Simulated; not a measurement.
# CHAlN: results and run times by method

CHAlN has 4 atoms, and is taken here with a charge of +1 and with spin multiplicity 1. A run at the r²SCAN-D4/def2-SVP level (51 basis functions) took 1.9 s, on 1 thread of an Intel Xeon at 2.5 GHz (Skylake/Cascade Lake).

Neighbour distances: Al–N 1.81 Å, Al–C 2.16 Å, C–N 1.20 Å, Al–H 1.53 Å. Single points, computed with an electronic-structure code. Hardware for each run: 1 thread of an Intel Xeon at 2.5 GHz (Skylake/Cascade Lake).
- r²SCAN-D4 (def2-SVP, 51 functions; no search from other starts): 1.9 s; energy −335.29578 hartree
- HF (STO-3G, 20 functions): 0.25 s; energy −330.50496 hartree

No ratio is drawn from the two times, since the runs differ in settings.

The r²SCAN-D4/def2-SVP run was launched with `dft run input.yaml --threads 1 --pin off --max-ram 2610MiB --events-out events.jsonl --progress --plain --runs-dir runs`.

Each time is the wall time of a single run on a host shared with other jobs, which makes it rough. The program was a development build of December 2026, and later builds may differ in speed. Unless noted, its times include a search for a lower state from other starts. The results hold for the settings shown, and need not be converged.
